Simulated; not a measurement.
# How long does CCSD(T) take for KSiHS?

KSiHS (SMILES [H][S]1[Si][K]1) has 4 atoms, and is taken here as neutral and with spin multiplicity 3, which need not be its ground state. A run at the CCSD(T)/def2-TZVPP level (131 basis functions) took 34 s, on 1 thread of an Intel Xeon 6975P-C (Granite Rapids). Every run below took under a minute.

Neighbour distances: K–S 3.17 Å, K–Si 3.10 Å, Si–S 2.27 Å, S–H 1.32 Å. Single points, computed with an electronic-structure code. Settings: unrestricted. Each one ran with 1 thread of an Intel Xeon 6975P-C (Granite Rapids).

| Method | Basis | Energy (hartree) | Wall time | Notes |
| --- | --- | --- | --- | --- |
| r²SCAN-D4 | def2-SVP (65 functions) | −1287.80710 | 2.4 s | no search from other starts |
| HF | STO-3G (32 functions) | −1272.36856 | 0.50 s |  |

No cost ratio is given, since the runs differ in settings.

Another geometry was used too. Neighbour distances: K–S 3.10 Å, K–Si 3.19 Å, Si–S 2.34 Å, S–H 1.36 Å. Single point, run with an electronic-structure code. Settings: def2-TZVPP (131 functions); unrestricted. CCSD(T) (15 frozen orbitals) took 34 s on 1 thread of an Intel Xeon 6975P-C (Granite Rapids). Result: energy −1286.70844 hartree, correlation energy −0.48460 hartree.

The CCSD(T)/def2-TZVPP run was launched with `dft run input.yaml --threads 1 --pin off --max-ram 2610MiB --events-out events.jsonl --progress --plain --runs-dir runs`.

Each time is the wall time of a single run on a shared host, where other jobs can slow it. The program was a development build of December 2026, and later builds may differ in speed. Unless noted, its times include a search for a lower state from other starts. The results hold for the settings shown, and need not be converged.
